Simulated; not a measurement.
# What r²SCAN and CCSD(T) cost for C5H13N2

C5H13N2 (SMILES NCC1CC[NH2+]C1) has 20 atoms, and is taken here with a charge of +1 and with spin multiplicity 1. A run at the CCSD(T)/def2-SVP level (163 basis functions) took 86 s, on 2 threads of an Intel Xeon at 2.7 GHz. Every run below took under five minutes.

Neighbour distances: C–N 1.47 to 1.49 Å, C–C 1.53 to 1.55 Å, N–H 1.02 to 1.08 Å, C–H 1.10 Å. Single points, computed with an electronic-structure code. Each run used 2 threads of an Intel Xeon at 2.7 GHz.
- MP2 (def2-TZVPP, 399 functions; 7 frozen orbitals): 27 s; energy −307.00128 hartree, correlation energy −1.28553 hartree
- CCSD(T) (def2-SVP, 163 functions; 7 frozen orbitals): 86 s; energy −306.54411 hartree, correlation energy −1.16414 hartree

No cost ratio is given, since the runs differ in settings.

Another geometry was used too. Neighbour distances: C–N 1.47 to 1.48 Å, C–C 1.53 to 1.54 Å, N–H 1.01 to 1.14 Å, C–H 1.09 Å. Single point, run with an electronic-structure code. Settings: def2-SVP (163 functions); no search from other starts. r²SCAN-D4 took 3.6 s on 2 threads of an Intel Xeon at 2.7 GHz. Result: energy −307.23191 hartree, HOMO–LUMO gap 7.82 eV.

The CCSD(T)/def2-SVP run was launched with `dft run input.yaml --threads 2 --pin off --max-ram 5220MiB --events-out events.jsonl --progress --plain --runs-dir runs`.

Each time is the wall time of a single run on a shared host, where other jobs can slow it. The program was a development build of December 2026, and later builds may differ in speed. Unless noted, its times include a search for a lower state from other starts. Results belong to these settings; their convergence is not shown here.
